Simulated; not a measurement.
# Timings for C2H6InS: HSE06 and CAM-B3LYP

C2H6InS (SMILES C[CH2][In][SH]) has 10 atoms, and is taken here as neutral and with spin multiplicity 4, which need not be its ground state. A run at the CAM-B3LYP-D4/def2-SVPD level (147 basis functions) finished in 14 s, on 4 threads of an Arm Neoverse V2. Every run below took under a minute.

Neighbour distances include: In–S 2.45 Å, In–C 2.23 Å, C–C 1.51 Å, S–H 1.35 Å. Single points with forces, computed with an electronic-structure code. Each run used 4 threads of an Arm Neoverse V2.
- CAM-B3LYP-D4 (def2-SVPD, 147 functions; restricted open-shell; core potential): 14 s; energy −667.75858 hartree, dipole 4.15 D
- HSE06-D3(BJ)-ATM (STO-3G, 52 functions; unrestricted): 6.5 s; energy −6156.87130 hartree, dipole 1.32 D

No ratio is drawn from the two times, since the runs differ in settings.

The CAM-B3LYP-D4/def2-SVPD run was launched with `dft run in.yaml --threads 4 --pin off --events-out ev --progress --plain --max-ram 10444MiB`.

Times are wall-clock times, each measured once on a shared host, where other jobs can slow it. The program was a development build of December 2026, and later builds may differ in speed. Unless noted, its times include a search for a lower state from other starts. Results belong to these settings; their convergence is not shown here.
